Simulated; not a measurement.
# What PBEsol and HSE06 cost for Ba8ZrSn7O24

The system is a periodic cell of composition Ba8ZrSn7O24. A run at the HSE06 level (40 atoms, 1×1×1 shifted k mesh) finished in 37 s, on one NVIDIA H100 GPU and 2 threads of an AMD EPYC 7R13 (Zen 3). Every run below took under a minute.

Cell: 40 atoms, edges of 8.258 Å, angles of 90°, 14.08 Å³ per atom. Single point with forces, populations and analysis of states, computed with an electronic-structure code. Settings: plane waves to 420 eV with PAW; a 1×1×1 shifted k mesh; no spin polarisation; symmetry off. HSE06 took 37 s on one NVIDIA H100 GPU and 2 threads of an AMD EPYC 7R13 (Zen 3). Result: gap 4.74 eV, largest force 0.182 eV/Å.

Starting cell: 40 atoms, edges of 8.258 Å, angles of 90°, 14.08 Å³ per atom. Its atoms' positions may differ from those above. Relaxation of the atoms and part of the cell, run with an electronic-structure code. Further output: populations. Settings: plane waves to 420 eV with PAW; a 1×1×1 shifted k mesh; no spin polarisation; symmetry off. PBEsol took 33 s on one NVIDIA H100 GPU and 2 threads of an AMD EPYC 7R13 (Zen 3). Result: relaxed volume 14.08 Å³/atom, gap 3.01 eV.

The HSE06 run was launched with `dft run in.yaml --threads 2 --pin off --max-ram 30400MiB --runs-dir r --events-out ev --progress --plain --backend cuda --devices 0, --max-vram 18GiB`.

Times are wall-clock times, each measured once on a host shared with other jobs, which makes it rough. Other jobs may have used the GPU too. The times of the program are those of a development build of December 2026. Gaps are read on the k mesh, which can miss the band edges. The 1×1×1 mesh is coarse, and a denser one would cost more. The results hold for the settings shown, and need not be converged.
